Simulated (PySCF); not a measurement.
# The cost of calculations on PH3BrF

PH3BrF has 6 atoms, and is taken here as neutral and with spin multiplicity 1. An NMR calculation at the PBE0/pcSseg-2 level (184 basis functions) needed 28 s in PySCF, on 1 thread of an Arm Neoverse N1. Every run below took under a minute.

Neighbour distances: P–Br 2.40 Å, Br–F 1.89 Å, P–H 1.41 Å. TDDFT calculation with polarisability, run with PySCF 2.14.0 (with in-house routines). Settings: def2-TZVPD (167 functions); density fitting. CAM-B3LYP (6 singlets and 2 triplets) took 25 s on 1 thread of an Arm Neoverse N1. Result: lowest singlet excitation 4.90 eV, HOMO–LUMO gap 8.86 eV.

The geometry is the same as above. NMR calculation with field gradients, run with PySCF 2.14.0 (with in-house routines). Settings: pcSseg-2 (184 functions); density fitting. PBE0 took 28 s on 1 thread of an Arm Neoverse N1. Result: mean H shielding 27.42 ppm, HOMO–LUMO gap 6.61 eV.

Each time is the wall time of a single run on a host shared with other jobs, which makes it rough. Results belong to these settings; their convergence is not shown here.
